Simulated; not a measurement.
# C3H5LiZn at 2 levels of theory: results, times and hardware

C3H5LiZn has 10 atoms, and is taken here as neutral and with spin multiplicity 1. A run at the r²SCAN-D4/def2-SVP level (107 basis functions) needed 2.7 s, on 2 threads of an Arm Neoverse V1. Every run below took under ten seconds.

Neighbour distances: Li–Zn 2.51 Å, C–C 1.34 to 1.51 Å, Li–C 1.95 Å, C–H 1.09 to 1.10 Å. Single points, computed with an electronic-structure code. Each one ran with 2 threads of an Arm Neoverse V1.

| Method | Basis | Energy (hartree) | Wall time | Notes |
| --- | --- | --- | --- | --- |
| r²SCAN-D4 | def2-SVP (107 functions) | −1903.73138 | 2.7 s | no search from other starts |
| HF | STO-3G (43 functions) | −1879.65116 | 1.1 s |  |

No ratio is drawn from the two times, since the runs differ in settings.

The r²SCAN-D4/def2-SVP run was launched with `dft run input.yaml --threads 2 --pin off --max-ram 4350MiB --events-out events.jsonl --progress --plain --runs-dir runs`.

Each time is the wall time of a single run on a shared host, where other jobs can slow it. The times of the program are those of a development build of December 2026. Unless noted, its times include a search for a lower state from other starts. Results belong to these settings; their convergence is not shown here.
